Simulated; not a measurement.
# The cost of calculations on C2H2AlO

C2H2AlO has 6 atoms, and is taken here as neutral and with spin multiplicity 2. A run at the CCSD(T)/def2-TZVPP level (163 basis functions) needed 88 s, on 2 threads of an Arm Neoverse V2. Every run below took under five minutes.

Neighbour distances: Al–C 1.88 Å, C–O 1.17 Å, C–C 1.29 Å, Al–H 1.58 Å. Single points, computed with an electronic-structure code. Settings: def2-TZVPP (163 functions); unrestricted. Each run used 2 threads of an Arm Neoverse V2.

| Method | Energy (hartree) | Correlation energy (hartree) | Wall time | Notes |
| --- | --- | --- | --- | --- |
| PBE-D4 | −394.73932 | – | 4.9 s |  |
| r²SCAN-D4 | −394.94367 | – | 11 s |  |
| B3LYP-D4 | −395.08244 | – | 8.5 s |  |
| PBE0-D4 | −394.75851 | – | 9.0 s |  |
| ωB97M-V | −394.97987 | – | 32 s |  |
| CCSD(T) | −394.30511 | −0.62034 | 88 s | 8 frozen orbitals |

No ratio to PBE-D4 is drawn for the higher levels, because of different settings or searches for a lower state.

The CCSD(T) run was launched with `dft run in.yaml --threads 2 --pin off --events-out ev --progress --plain --max-ram 4352MiB`.

Each time is the wall time of a single run on a host shared with other jobs, which makes it rough. The times of the program are those of a development build of December 2026. Unless noted, its times include a search for a lower state from other starts. The results hold for the settings shown, and need not be converged.
